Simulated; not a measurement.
How long does HSE06 take for La36O54F?

The system is a supercell of composition La36O54F with a charge of −1 per cell. A run at the HSE06 level (91 atoms, 1×1×1 k mesh) needed 5.7 min, on 8 threads of an Intel Xeon Platinum 8259CL (Cascade Lake).

Cell: 91 atoms, edges of 11.822, 11.822 and 12.376 Å, angles of 90°, 90° and 120°, 16.46 Å³ per atom. Single points with forces, run with an electronic-structure code. Settings: no spin polarisation.

Method  Basis                         k mesh         Gap (eV)  Largest force (eV/Å)  Wall time  Hardware
PBE     PAW (an earlier set), 420 eV  1×1×1 shifted  3.96      0.032                 52 s       8 threads, Arm Neoverse V2
r²SCAN  PAW (an earlier set), 500 eV  1×1×1          4.27      0.031                 32 s       8 threads, Arm Neoverse V2
HSE06   PAW (an earlier set), 420 eV  1×1×1          5.33      0.191                 5.7 min    8 threads, Intel Xeon Platinum 8259CL (Cascade Lake)

No ratio to PBE is drawn for r²SCAN or HSE06, since the runs differ in hardware or settings.

The HSE06 run was launched with:
    dft run input.yaml --threads 8 --pin off --max-ram 19783MiB --backend cpu --events-out ev --progress --plain --runs-dir out

Times are wall-clock times, each measured once on a host shared with other jobs, which makes it rough. The program was a development build of December 2026, and later builds may differ in speed. Gaps lie between the cell's highest filled and lowest empty level on the k mesh. Results belong to these settings; their convergence is not shown here.
